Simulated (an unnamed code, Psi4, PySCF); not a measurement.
BNH2Br2 at 13 levels of theory: results, times and hardware

BNH2Br2 (SMILES NB(Br)Br) has 6 atoms, and is taken here as neutral and with spin multiplicity 1. A run at the CCSD(T)/def2-TZVPP level (186 basis functions) took 64 s in the unnamed code, on 4 threads of an Intel Xeon Platinum 8259CL (Cascade Lake).

Neighbour distances: B–Br 1.92 Å, B–N 1.38 Å, N–H 1.01 Å. Single points, run with the unnamed code. Each run used 4 threads of an Intel Xeon Platinum 8259CL (Cascade Lake).

Method     Basis                       Energy (hartree)  Correlation energy (hartree)  HOMO–LUMO gap (eV)  Dipole (D)  Wall time  Notes
LDA        def2-TZVPP (186 functions)  −5221.43289       –                             5.60                –           1.3 s
BLYP-D4    def2-TZVPP (186 functions)  −5229.30682       –                             5.70                –           1.6 s
B97M-V     def2-TZVPP (186 functions)  −5228.35424       –                             6.56                –           7.5 s
r²SCAN-D4  def2-TZVPP (186 functions)  −5229.20287       –                             6.32                2.85        3.6 s      also forces
BHLYP-D4   def2-TZVPP (186 functions)  −5229.22377       –                             10.15               –           3.6 s
HSE06-D4   def2-TZVPP (186 functions)  −5228.59347       –                             7.14                –           3.9 s
PBE0-D4    def2-TZVPP (186 functions)  −5228.58928       –                             7.92                –           3.4 s
PBE-QIDH   def2-TZVPP (186 functions)  −5227.95691       –                             –                   –           6.5 s      20 frozen orbitals
MP2        def2-QZVPP (352 functions)  −5226.91445       −1.51920                      –                   –           19 s       20 frozen orbitals
RPA@PBE    def2-TZVPP (186 functions)  −5226.54825       −1.30386                      –                   –           3.8 s      20 frozen orbitals
CCSD(T)    def2-TZVPP (186 functions)  −5226.20392       −0.91075                      –                   –           64 s       20 frozen orbitals

At the same numerical settings on the same kind of machine, PBE-QIDH/def2-TZVPP took about 5.0 times as long as LDA/def2-TZVPP, RPA@PBE/def2-TZVPP about 2.9 times and CCSD(T)/def2-TZVPP about 49 times. No ratio to LDA/def2-TZVPP is drawn for r²SCAN-D4/def2-TZVPP or MP2/def2-QZVPP, since the runs differ in settings.

Neighbour distances: B–Br 1.92 Å, B–N 1.38 Å, N–H 1.01 Å. Single points, run with PySCF 2.14.0. Settings: def2-TZVPP (186 functions); density fitting. Each one ran with 2 threads of an Intel Xeon Platinum 8488C (Sapphire Rapids).

Method     Energy (hartree)  Correlation energy (hartree)  HOMO–LUMO gap (eV)  Dipole (D)  Notes
PBE-D4     −5228.40214       –                             5.69                2.79
r²SCAN-D4  −5229.20267       –                             6.32                2.85
ωB97M-V    −5228.96075       –                             12.19               2.85
PBE-QIDH   −5227.87401       –                             –                   –           30 frozen orbitals
MP2        −5225.92487       −0.63185                      –                   –           30 frozen orbitals
CCSD(T)    −5225.98899       −0.69597                      –                   –           30 frozen orbitals

MP2 gives 91 % of the correlation energy of CCSD(T).

Neighbour distances: B–Br 1.92 Å, B–N 1.38 Å, N–H 1.01 Å. Single points, computed with Psi4 1.11. Settings: density fitting. Each one ran with 2 threads of an Intel Xeon Platinum 8375C (Ice Lake).

Method   Basis                       Energy (hartree)  Correlation energy (hartree)  HOMO–LUMO gap (eV)  Dipole (D)  Notes
PBE-D4   def2-TZVPP (186 functions)  −5228.40214       –                             5.69                2.79
ωB97M-V  def2-TZVPP (186 functions)  −5228.96045       –                             12.21               2.84
MP2      def2-QZVPP (352 functions)  −5226.91386       −1.51875                      –                   –           20 frozen orbitals; density fitting for correlation
CCSD(T)  def2-TZVPP (186 functions)  −5226.20472       −0.91168                      –                   –           20 frozen orbitals; density fitting for correlation

No ratio to PBE-D4/def2-TZVPP is drawn for ωB97M-V/def2-TZVPP, MP2/def2-QZVPP or CCSD(T)/def2-TZVPP, since the runs differ in settings.

The CCSD(T)/def2-TZVPP (unnamed code) run was launched with:
    dft run in.yaml --threads 4 --pin off --events-out ev --progress --plain --max-ram 10444MiB

Each time is the wall time of a single run on a shared host, where other jobs can slow it. The times of the unnamed code are those of a development build of December 2026. Unless noted, its times include a search for a lower state from other starts. The results hold for the settings shown, and need not be converged.
